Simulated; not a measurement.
# What HF and r²SCAN cost for GaSi2H6O2F

GaSi2H6O2F (SMILES [F][GaH][O][SiH2]O[SiH3]) has 12 atoms, and is taken here as neutral and with spin multiplicity 1. A run at the r²SCAN-D4/def2-SVP level (140 basis functions) needed 1.8 s, on 2 threads of an Intel Xeon 6975P-C (Granite Rapids). Every run below took under ten seconds.

Neighbour distances include: Ga–F 1.74 Å, Ga–O 1.75 Å, Si–O 1.61 to 1.64 Å, Ga–H 1.50 Å. Single points, run with an electronic-structure code. Hardware for each run: 2 threads of an Intel Xeon 6975P-C (Granite Rapids).

| Method | Basis | Energy (hartree) | HOMO–LUMO gap (eV) | Wall time | Notes |
| --- | --- | --- | --- | --- | --- |
| r²SCAN-D4 | def2-SVP (140 functions) | −2757.11727 | 5.68 | 1.8 s | no search from other starts |
| HF | STO-3G (57 functions) | −2721.39658 | – | 0.34 s |  |

No ratio is drawn from the two times, since the runs differ in settings.

The r²SCAN-D4/def2-SVP run was launched with `dft run input.yaml --threads 2 --pin off --max-ram 6090MiB --events-out events.jsonl --progress --plain --runs-dir runs`.

Times are wall-clock times, each measured once on a shared host, where other jobs can slow it. The program was a development build of December 2026, and later builds may differ in speed. Unless noted, its times include a search for a lower state from other starts. The results hold for the settings shown, and need not be converged.
